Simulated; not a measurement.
# How long does CCSD(T) take for SiNH2O?

SiNH2O (SMILES N=[SiH][O-]) has 5 atoms, and is taken here with a charge of −1 and with spin multiplicity 1. A run at the CCSD(T)/def2-TZVPPD level (159 basis functions) took 48 s, on 2 threads of an Intel Xeon at 2.5 GHz (Skylake/Cascade Lake).

Neighbour distances: Si–O 1.57 Å, Si–N 1.64 Å, Si–H 1.51 Å, N–H 1.02 Å. Single points, run with an electronic-structure code. Each one ran with 2 threads of an Intel Xeon at 2.5 GHz (Skylake/Cascade Lake).
- PBE0 (def2-TZVPD, 138 functions; also forces): 7.2 s; energy −420.54162 hartree, HOMO–LUMO gap 5.68 eV
- CCSD(T) (def2-TZVPPD, 159 functions; 7 frozen orbitals): 48 s; energy −420.13884 hartree, correlation energy −0.62363 hartree

No cost ratio is given, since the runs differ in settings.

Another geometry was used too. Neighbour distances: Si–O 1.53 Å, Si–N 1.64 Å, Si–H 1.53 Å, N–H 1.02 Å. Single point, computed with an electronic-structure code. Settings: def2-SVPD (83 functions); no search from other starts. r²SCAN-D4 took 5.8 s on 2 threads of an Intel Xeon at 2.5 GHz (Skylake/Cascade Lake). Result: energy −420.45600 hartree.

A busy host probably lengthened the run of r²SCAN-D4.

The CCSD(T)/def2-TZVPPD run was launched with `dft run input.yaml --threads 2 --pin off --max-ram 4350MiB --events-out events.jsonl --progress --plain --runs-dir runs`.

Each time is the wall time of a single run on a host shared with other jobs, which makes it rough. The times of the program are those of a development build of December 2026. Unless noted, its times include a search for a lower state from other starts. Results belong to these settings; their convergence is not shown here.
